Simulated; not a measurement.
# What r²SCAN and PBE0 cost for GeNHOBr

GeNHOBr (SMILES [NH][Ge](=[O])[Br]) has 5 atoms, and is taken here as neutral and with spin multiplicity 2. A run at the PBE0/def2-TZVPD level (197 basis functions) needed 23 s, on 2 threads of an Arm Neoverse V2.

Neighbour distances: Ge–Br 2.27 Å, Ge–O 1.59 Å, Ge–N 1.75 Å, N–H 1.01 Å. Single points, run with an electronic-structure code. Settings: unrestricted. Each one ran with 2 threads of an Arm Neoverse V1.
- r²SCAN-D4 (def2-SVP, 97 functions; no search from other starts): 5.1 s; energy −4780.93051 hartree
- HF (STO-3G, 47 functions): 3.3 s; energy −4724.57301 hartree

No ratio is drawn from the two times, since the runs differ in settings. ⟨S²⟩ of the unrestricted determinant reaches 1.28, against 0.75 for a pure spin state.

Another geometry was used too. Neighbour distances: Ge–Br 2.44 Å, Ge–O 1.67 Å, Ge–N 1.74 Å, N–H 1.03 Å. Single point, computed with an electronic-structure code. Settings: def2-TZVPD (197 functions); unrestricted. PBE0 took 23 s on 2 threads of an Arm Neoverse V2. Result: energy −4781.03353 hartree.

The PBE0/def2-TZVPD run was launched with `dft run input.yaml --threads 2 --pin off --max-ram 4350MiB --events-out events.jsonl --progress --plain --runs-dir runs`.

Times are wall-clock times, each measured once on a host shared with other jobs, which makes it rough. The program was a development build of December 2026, and later builds may differ in speed. Unless noted, its times include a search for a lower state from other starts. The results hold for the settings shown, and need not be converged.
